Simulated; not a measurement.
SnSiNH5Cl4: results and run times by method

SnSiNH5Cl4 has 12 atoms, and is taken here as neutral and with spin multiplicity 1. A run at the CCSD(T)/def2-TZVPP level finished in 11 s, on one NVIDIA H100 GPU and 2 threads of an AMD EPYC 7R13 (Zen 3). Every run below took under a minute.

Neighbour distances include: Sn–Cl 2.35 to 2.36 Å, Sn–N 2.37 Å, Si–N 1.81 Å, Si–H 1.48 to 1.49 Å. Single points, run with an electronic-structure code. Settings: def2-TZVPP; core potential.

Method     Energy (hartree)  Dipole (D)  Wall time  Hardware                                            Notes
LDA        −2394.73812       5.39        2.6 s      8 threads, Arm Neoverse V2                          also forces
PBE-D4     −2401.69459       5.36        3.9 s      8 threads, Arm Neoverse V2                          also forces
B97M-V     −2402.10768       5.37        15 s       8 threads, Arm Neoverse V2                          also forces
r²SCAN-D4  −2402.56995       5.53        8.4 s      8 threads, Arm Neoverse V2                          also forces
B3LYP-D4   −2402.83691       5.51        9.6 s      8 threads, Arm Neoverse V2                          also forces
PBE0-D4    −2401.88472       5.55        9.6 s      8 threads, Arm Neoverse V2                          also forces
ωB97M-V    −2402.47667       5.54        20 s       8 threads, Arm Neoverse V2                          also forces
PBE-QIDH   −2401.25441       –           11 s       8 threads, Arm Neoverse V2
MP2        −2399.37490       –           7.7 s      8 threads, Arm Neoverse V2
CCSD(T)    −2399.51163       –           11 s       1 × NVIDIA H100 + 2 threads, AMD EPYC 7R13 (Zen 3)

On like hardware and at like settings, r²SCAN-D4 took about 2.2 times as long as PBE-D4, and ωB97M-V about 5.1 times. No ratio to PBE-D4 is drawn for PBE-QIDH, MP2 or CCSD(T), since the runs differ in hardware or settings.

The MP2 run was launched with:
    dft run input.yaml --threads 8 --pin off --max-ram 18432MiB --backend cpu --events-out ev --progress --plain --runs-dir out

Each time is the wall time of a single run on a shared host, where other jobs can slow it. Other jobs may have used the GPU too. The times of the program are those of a development build of December 2026. Unless noted, its times include a search for a lower state from other starts. Results belong to these settings; their convergence is not shown here.
